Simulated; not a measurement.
# Timings for La4: PBE, RPA@PBE and more

La4 has 4 atoms, and is taken here with a charge of −1 and with spin multiplicity 2. A run at the RPA@PBE/def2-TZVPD level (172 basis functions) finished in 41 s, on 4 threads of an Arm Neoverse V1, building on an earlier run. Every run below took under five minutes.

Neighbour distances: La–La 3.43 to 3.44 Å. Single points, computed with an electronic-structure code. Settings: def2-TZVPD (172 functions); unrestricted; no search from other starts; core potential; started from an earlier run. Each one ran with 4 threads of an Arm Neoverse V1.

| Method | Energy (hartree) | Correlation energy (hartree) | Wall time | Notes |
| --- | --- | --- | --- | --- |
| BLYP-D4 | −126.08239 | – | 37 s |  |
| PBE-D4 | −126.30590 | – | 37 s |  |
| r²SCAN-D4 | −126.25671 | – | 1.7 min | also forces |
| B3LYP-D4 | −126.22944 | – | 44 s |  |
| HSE06-D4 | −126.18746 | – | 45 s |  |
| PBE0-D4 | −126.18586 | – | 60 s |  |
| MP2 | −125.27027 | −0.84375 | 14 s | no frozen orbitals |
| RPA@PBE | −125.74070 | −1.44749 | 41 s | no frozen orbitals |

No ratio to PBE-D4 is drawn for the higher levels, because of different settings or a start from an earlier run. The highest filled level lies above zero in at least one run, where the extra charge is then held only by the finite basis. ⟨S²⟩ of the unrestricted determinant reaches 5.26, against 0.75 for a pure spin state.

The RPA@PBE run was launched with `dft run in.yaml --threads 4 --pin off --events-out ev --progress --plain --max-ram 3916MiB`.

Each time is the wall time of a single run on a shared host, where other jobs can slow it. The program was a development build of December 2026, and later builds may differ in speed. The results hold for the settings shown, and need not be converged.
